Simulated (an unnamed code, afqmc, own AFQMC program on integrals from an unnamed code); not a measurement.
# How long does CCSD(T) take for CH3N?

CH3N has 5 atoms, and is taken here as neutral and with spin multiplicity 3, which need not be its ground state. A run at the CCSD(T)/def2-QZVPP level (204 basis functions) finished in 45 s in the unnamed code, on 4 threads of an Arm Neoverse N1.

Neighbour distances: C–N 1.30 Å, N–H 1.01 to 1.02 Å, C–H 1.11 Å. Single points, run with the unnamed code. Settings: unrestricted.

| Method | Basis | Energy (hartree) | Correlation energy (hartree) | Wall time | Hardware | Notes |
| --- | --- | --- | --- | --- | --- | --- |
| BLYP | def2-QZVPP (204 functions) | −94.50116 | – | 13 s | 1 thread, Arm Neoverse N1 |  |
| PBE | def2-QZVPP (204 functions) | −94.41576 | – | 6.0 s | 1 thread, Arm Neoverse N1 |  |
| B97M-V | def2-QZVPP (204 functions) | −94.52133 | – | 19 s | 1 thread, Arm Neoverse N1 |  |
| r²SCAN | def2-QZVPP (204 functions) | −94.48495 | – | 12 s | 1 thread, Arm Neoverse N1 |  |
| HF | def2-QZVPP (204 functions) | −93.97169 | – | 3.6 s | 1 thread, Arm Neoverse N1 |  |
| B3LYP | def2-QZVPP (204 functions) | −94.54034 | – | 7.5 s | 1 thread, Arm Neoverse N1 |  |
| PBE0 | def2-QZVPP (204 functions) | −94.42463 | – | 7.0 s | 1 thread, Arm Neoverse N1 |  |
| ωB97M-V | def2-QZVPP (204 functions) | −94.48681 | – | 19 s | 1 thread, Arm Neoverse N1 |  |
| B2PLYP | def2-QZVPP (204 functions) | −94.45883 | – | 16 s | 1 thread, Arm Neoverse N1 | 2 frozen orbitals |
| CCSD(T) | def2-QZVPP (204 functions) | −94.35719 | −0.38550 | 45 s | 4 threads, Arm Neoverse N1 | 2 frozen orbitals |
| CCSDT(Q) | cc-pVDZ (43 functions) | −94.22767 | −0.29547 | 3.1 s | 1 × NVIDIA H100 + 1 thread, AMD EPYC 7R13 (Zen 3) | 2 frozen orbitals |

No ratio to PBE/def2-QZVPP is drawn for the higher levels, because of different hardware or settings or searches for a lower state.

The geometry is the same as above. Single point, run with afqmc (an in-house AFQMC program). Settings: cc-pVDZ (43 functions); unrestricted; 12 correlated electrons; integrals made beforehand; AFQMC/HF (phaseless, with the HF trial state; statistical error 1.04 millihartree). Result: energy −94.22916 hartree.

The CCSD(T)/def2-QZVPP run was launched with `dft run in.yaml --threads 4 --pin off --events-out ev --progress --plain --max-ram 9574MiB`.

Times are wall-clock times, each measured once on a shared host, where other jobs can slow it. Other jobs may have used the GPU too. The unnamed code was a development build of December 2026, and later builds may differ in speed. Unless noted, its times include a search for a lower state from other starts. The results hold for the settings shown, and need not be converged.
